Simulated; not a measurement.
# How long does r²SCAN take for InNH2OCl?

InNH2OCl has 6 atoms, and is taken here with a charge of −1 and with spin multiplicity 1. A run at the r²SCAN-D4/def2-SVPD level (118 basis functions) took 2.4 s, on 2 threads of an Arm Neoverse V1. Every run below took under ten seconds.

Neighbour distances include: In–Cl 2.67 Å, In–O 2.59 Å, In–N 2.32 Å, N–O 1.51 Å. Single points, run with an electronic-structure code. Hardware for each run: 2 threads of an Arm Neoverse V1.
- r²SCAN-D4 (def2-SVPD, 118 functions; no search from other starts; core potential): 2.4 s; energy −781.32498 hartree
- HF (STO-3G, 48 functions): 0.38 s; energy −6266.09729 hartree

No ratio is drawn from the two times, since the runs differ in settings.

The r²SCAN-D4/def2-SVPD run was launched with `dft run input.yaml --threads 2 --pin off --max-ram 4350MiB --events-out events.jsonl --progress --plain --runs-dir runs`.

Times are wall-clock times, each measured once on a shared host, where other jobs can slow it. The times of the program are those of a development build of December 2026. Unless noted, its times include a search for a lower state from other starts. Results belong to these settings; their convergence is not shown here.
